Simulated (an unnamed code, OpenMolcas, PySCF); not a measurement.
# How long does CCSD(T) take for C4H5NS?

C4H5NS (SMILES Cc1nccs1) has 11 atoms, and is taken here as neutral and with spin multiplicity 1. A run at the CCSD(T)/def2-TZVPP level (267 basis functions) needed 88 s in the unnamed code, on 4 threads of an Intel Xeon Platinum 8559C (Emerald Rapids).

Neighbour distances: C–S 1.71 to 1.73 Å, C–N 1.30 to 1.36 Å, C–C 1.36 to 1.49 Å, C–H 1.08 to 1.09 Å. Single points, computed with the unnamed code.

| Method | Basis | Energy (hartree) | Correlation energy (hartree) | HOMO–LUMO gap (eV) | Dipole (D) | Wall time | Hardware | Notes |
| --- | --- | --- | --- | --- | --- | --- | --- | --- |
| LDA | def2-TZVPP (267 functions) | −605.23162 | – | 4.40 | – | 1.1 s | 4 threads, Intel Xeon Platinum 8559C (Emerald Rapids) |  |
| revPBE-D4 | def2-TZVPP (267 functions) | −608.37573 | – | 4.43 | – | 1.5 s | 4 threads, Intel Xeon Platinum 8559C (Emerald Rapids) |  |
| B97M-V | def2-TZVPP (267 functions) | −608.36671 | – | 4.79 | – | 4.4 s | 4 threads, Intel Xeon Platinum 8559C (Emerald Rapids) |  |
| r²SCAN-D4 | def2-TZVPP (267 functions) | −608.32401 | – | 4.75 | 1.16 | 2.6 s | 4 threads, Intel Xeon Platinum 8559C (Emerald Rapids) | also forces |
| BHLYP-D4 | def2-TZVPP (267 functions) | −608.34222 | – | 8.23 | – | 2.3 s | 4 threads, Intel Xeon Platinum 8559C (Emerald Rapids) |  |
| HSE06-D4 | def2-TZVPP (267 functions) | −608.07014 | – | 5.57 | – | 2.5 s | 4 threads, Intel Xeon Platinum 8559C (Emerald Rapids) |  |
| PBE0-D4 | def2-TZVPP (267 functions) | −608.08952 | – | 6.35 | – | 2.1 s | 4 threads, Intel Xeon Platinum 8559C (Emerald Rapids) |  |
| PBE-QIDH | def2-TZVPP (267 functions) | −607.95969 | – | – | – | 4.4 s | 4 threads, Intel Xeon Platinum 8559C (Emerald Rapids) | 10 frozen orbitals |
| MP2 | def2-QZVPP (505 functions) | −607.55183 | −1.09050 | – | – | 19 s | 4 threads, Intel Xeon Platinum 8559C (Emerald Rapids) | 10 frozen orbitals |
| RPA@PBE | def2-TZVPP (267 functions) | −608.00001 | −1.62129 | – | – | 4.4 s | 4 threads, Intel Xeon Platinum 8559C (Emerald Rapids) | 10 frozen orbitals |
| CCSD(T) | cc-pV(T+d)Z (259 functions) | −607.54601 | −1.10453 | – | – | 2.6 s | 1 × NVIDIA H100 + 2 threads, AMD EPYC 7R13 (Zen 3) | 10 frozen orbitals |
| CCSD(T) | def2-TZVPP (267 functions) | −607.54370 | −1.10263 | – | – | 88 s | 4 threads, Intel Xeon Platinum 8559C (Emerald Rapids) | 10 frozen orbitals |

At the same numerical settings on the same kind of machine, PBE-QIDH/def2-TZVPP took about 4.0 times as long as LDA/def2-TZVPP, RPA@PBE/def2-TZVPP about 4.0 times and CCSD(T)/def2-TZVPP about 80 times. No ratio to LDA/def2-TZVPP is drawn for r²SCAN-D4/def2-TZVPP, MP2/def2-QZVPP or CCSD(T)/cc-pV(T+d)Z, since the runs differ in hardware or settings.

Another geometry was used too. Neighbour distances: C–S 1.72 to 1.76 Å, C–N 1.28 to 1.35 Å, C–C 1.36 to 1.48 Å, C–H 1.07 to 1.09 Å. Single points, computed with PySCF 2.14.0.

| Method | Basis | Energy (hartree) | Correlation energy (hartree) | HOMO–LUMO gap (eV) | Dipole (D) | Hardware | Notes |
| --- | --- | --- | --- | --- | --- | --- | --- |
| PBE | def2-SVP (113 functions) | −607.66003 | – | 4.45 | 1.07 | 1 thread, Intel Xeon at 2.7 GHz |  |
| r²SCAN | def2-SVP (113 functions) | −607.94440 | – | 4.78 | 1.03 | 1 thread, Intel Xeon at 2.7 GHz |  |
| HF | def2-SVP (113 functions) | −606.06458 | – | 12.29 | 1.14 | 1 thread, Intel Xeon at 2.5 GHz (Skylake/Cascade Lake) | also forces |
| PBE0 | def2-SVP (113 functions) | −607.70930 | – | 6.41 | 1.11 | 1 thread, Intel Xeon at 2.7 GHz |  |
| B2PLYP | def2-SVP (113 functions) | −607.72305 | – | – | – | 1 thread, Intel Xeon at 2.7 GHz | 10 frozen orbitals |
| MP2 | 6-31G (68 functions) | −606.71119 | −0.52284 | – | – | 1 thread, Intel Xeon at 2.5 GHz (Skylake/Cascade Lake) | 10 frozen orbitals; also forces |
| CCSD(T) | def2-SVP (113 functions) | −606.96598 | −0.90139 | – | – | 1 thread, Intel Xeon at 2.7 GHz | 10 frozen orbitals |

Neighbour distances at the start: C–S 1.73 to 1.77 Å, C–N 1.31 to 1.37 Å, C–C 1.38 to 1.50 Å, C–H 1.10 to 1.11 Å. Geometry optimisations, computed with the unnamed code.

| Method | Basis | Energy (hartree) | Dipole (D) | Wall time | Hardware |
| --- | --- | --- | --- | --- | --- |
| PBE-D4 | def2-SVP (113 functions) | −607.67489 | 1.15 | 9.2 s | 4 threads, Arm Neoverse N1 |
| r²SCAN-D4 | def2-TZVPP (267 functions) | −608.32418 | 1.16 | 2.2 min | 4 threads, Intel Xeon at 2.5 GHz (Skylake/Cascade Lake) |
| B3LYP-D4 | def2-TZVPP (267 functions) | −608.50322 | 1.23 | 1.9 min | 4 threads, Intel Xeon at 2.5 GHz (Skylake/Cascade Lake) |

No ratio to PBE-D4/def2-SVP is drawn for r²SCAN-D4/def2-TZVPP or B3LYP-D4/def2-TZVPP, since the runs differ in hardware and settings.

Neighbour distances: C–S 1.72 to 1.76 Å, C–N 1.28 to 1.35 Å, C–C 1.36 to 1.48 Å, C–H 1.07 to 1.09 Å. Single points, computed with OpenMolcas 26.06. Each run used 1 thread of an Arm Neoverse V1.

| Method | Basis | Energy (hartree) | Correlation energy (hartree) | HOMO–LUMO gap (eV) | Dipole (D) | Notes |
| --- | --- | --- | --- | --- | --- | --- |
| B97-1 | def2-TZVP (222 functions) | −608.36345 | – | 5.96 | 1.10 | RICD fitting |
| MP2 | ANO-RCC-VDZP (113 functions) | −608.45730 | −0.85399 | – | – | 10 frozen orbitals; DKH8; also forces |
| CCSD(T) | ANO-XS-VDZP (113 functions) | −608.40518 | −0.90441 | – | – | 9 frozen orbitals; DKH2; Cholesky decomposition |

No ratio to B97-1/def2-TZVP is drawn for MP2/ANO-RCC-VDZP or CCSD(T)/ANO-XS-VDZP, since the runs differ in settings.

The CCSD(T)/def2-TZVPP run was launched with `dft run in.yaml --threads 4 --pin off --events-out ev --progress --plain --max-ram 10444MiB`.

Each time is the wall time of a single run on a host shared with other jobs, which makes it rough. Other jobs may have used the GPU too. The unnamed code was a development build of December 2026, and later builds may differ in speed. Unless noted, its times include a search for a lower state from other starts. The results hold for the settings shown, and need not be converged.
